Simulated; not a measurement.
# Timings for V3Mn: PBE, r²SCAN and more

The system is a crystal of composition V3Mn. A relaxation of cell and atoms at the r²SCAN level (4 atoms, 14×14×14 k mesh) finished in 9.5 min, on 1 thread of a virtual AMD Turin (Zen 5). Every run below took under ten minutes.

Starting cell: 4 atoms, space group Fm-3m, edges of 4.118 Å, angles of 60°, 12.35 Å³ per atom. Relaxations of cell and atoms, computed with an electronic-structure code.

| Method | Basis | k mesh | Relaxed volume (Å³/atom) | Gap (eV) | Net moment (μB) | Wall time | Hardware | Notes |
| --- | --- | --- | --- | --- | --- | --- | --- | --- |
| PBE | PAW, 420 eV | 14×14×14 | 12.54 | none | – | 20 s | 1 thread, Intel Xeon 6975P-C (Granite Rapids) | no spin polarisation |
| PBEsol | PAW, 420 eV | 12×12×12 | 12.07 | none | – | 27 s | 1 thread, Arm Neoverse V1 | no spin polarisation |
| r²SCAN | PAW, 500 eV | 14×14×14 | 12.82 | none | 1.33 | 9.5 min | 1 thread, virtual AMD Turin (Zen 5) | spin-polarised; also populations |

No ratio to PBE is drawn for r²SCAN, since the runs differ in hardware and settings.

The r²SCAN run was launched with `dft run input.yaml --threads 1 --pin off --max-ram 3072MiB --backend cpu --events-out ev --progress --plain --runs-dir out`.

Each time is the wall time of a single run on a shared host, where other jobs can slow it. The times of the program are those of a development build of December 2026. With spin, its times can include a search for a lower state. Some runs may not have reached the lowest state. The results hold for the settings shown, and need not be converged.
